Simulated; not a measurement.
# The cost of calculations on GaGeHSF

GaGeHSF has 5 atoms, and is taken here with a charge of +1 and with spin multiplicity 1. A run at the r²SCAN-D4/def2-SVP level (101 basis functions) took 2.8 s, on 1 thread of an Intel Xeon Platinum 8259CL (Cascade Lake). Every run below took under ten seconds.

Neighbour distances: Ge–S 2.06 Å, Ga–S 2.82 Å, F–H 0.95 Å. No bond of normal length joins HF and GaGeS, which come within 2.44 Å. Single points, computed with an electronic-structure code. Each run used 1 thread of an Intel Xeon Platinum 8259CL (Cascade Lake).

| Method | Basis | Energy (hartree) | HOMO–LUMO gap (eV) | Wall time | Notes |
| --- | --- | --- | --- | --- | --- |
| r²SCAN-D4 | def2-SVP (101 functions) | −4499.50886 | 4.03 | 2.8 s | no search from other starts |
| HF | STO-3G (51 functions) | −4444.19312 | – | 5.4 s |  |

No ratio is drawn from the two times, since the runs differ in settings.

The r²SCAN-D4/def2-SVP run was launched with `dft run input.yaml --threads 1 --pin off --max-ram 2610MiB --events-out events.jsonl --progress --plain --runs-dir runs`.

Times are wall-clock times, each measured once on a shared host, where other jobs can slow it. The program was a development build of December 2026, and later builds may differ in speed. Unless noted, its times include a search for a lower state from other starts. Results belong to these settings; their convergence is not shown here.
